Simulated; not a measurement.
# Timings for CH4BClSi: HF and r²SCAN

CH4BClSi (SMILES [SiH3]C=BCl) has 8 atoms, and is taken here as neutral and with spin multiplicity 1. A run at the r²SCAN-D4/def2-SVP level (84 basis functions) needed 2.1 s, on 2 threads of an Intel Xeon at 2.5 GHz (Skylake/Cascade Lake). Every run below took under ten seconds.

Neighbour distances include: B–Cl 1.64 Å, Si–C 1.88 Å, B–C 1.38 Å, Si–H 1.46 to 1.47 Å. Single points, run with an electronic-structure code. Each run used 2 threads of an Intel Xeon at 2.5 GHz (Skylake/Cascade Lake).

| Method | Basis | Energy (hartree) | Wall time | Notes |
| --- | --- | --- | --- | --- |
| r²SCAN-D4 | def2-SVP (84 functions) | −814.65364 | 2.1 s | no search from other starts |
| HF | STO-3G (32 functions) | −804.24804 | 0.35 s |  |

No cost ratio is given, since the runs differ in settings.

The r²SCAN-D4/def2-SVP run was launched with `dft run input.yaml --threads 2 --pin off --max-ram 4350MiB --events-out events.jsonl --progress --plain --runs-dir runs`.

Each time is the wall time of a single run on a host shared with other jobs, which makes it rough. The program was a development build of December 2026, and later builds may differ in speed. Unless noted, its times include a search for a lower state from other starts. Results belong to these settings; their convergence is not shown here.
